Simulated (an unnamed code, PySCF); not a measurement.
# C2H10B3N at 4 levels of theory: results, times and hardware

C2H10B3N (SMILES BN(B)BCC) has 16 atoms, and is taken here as neutral and with spin multiplicity 1. A run at the CCSD(T)/def2-SVP level (134 basis functions) needed 14 s in the unnamed code, on 4 threads of an Arm Neoverse V1.

Neighbour distances include: C–C 1.53 Å, B–N 1.44 to 1.46 Å, B–C 1.57 Å, C–H 1.10 to 1.11 Å. Single points, computed with the unnamed code. Each one ran with 4 threads of an Arm Neoverse V1.

| Method | Basis | Energy (hartree) | Correlation energy (hartree) | Wall time | Notes |
| --- | --- | --- | --- | --- | --- |
| MP2 | def2-TZVPP (326 functions) | −211.07102 | −0.85671 | 5.7 s | 6 frozen orbitals |
| CCSD(T) | def2-SVP (134 functions) | −210.78555 | −0.79888 | 14 s | 6 frozen orbitals |

No ratio is drawn from the two times, since the runs differ in settings.

Another geometry was used too. Neighbour distances include: B–N 1.43 to 1.45 Å, C–C 1.53 Å, B–C 1.58 Å, C–H 1.09 to 1.10 Å. NMR calculation with field gradients and fields on a grid, run with PySCF 2.14.0 (with in-house routines). Settings: pcSseg-1 (152 functions); density fitting; PBE0. Result: mean C shielding 169.0 ppm, mean H shielding 27.96 ppm, HOMO–LUMO gap 7.07 eV.

Another geometry was used too. Neighbour distances include: C–C 1.53 Å, B–N 1.43 to 1.45 Å, B–C 1.58 Å, C–H 1.09 to 1.10 Å. Single point, computed with the unnamed code. Settings: def2-SVP (134 functions); no search from other starts. r²SCAN-D4 took 1.6 s on 4 threads of an Arm Neoverse V1. Result: energy −211.28526 hartree.

The CCSD(T)/def2-SVP run was launched with `dft run input.yaml --threads 4 --pin off --max-ram 7830MiB --events-out events.jsonl --progress --plain --runs-dir runs`.

Each time is the wall time of a single run on a host shared with other jobs, which makes it rough. The times of the unnamed code are those of a development build of December 2026. Unless noted, its times include a search for a lower state from other starts. The results hold for the settings shown, and need not be converged.
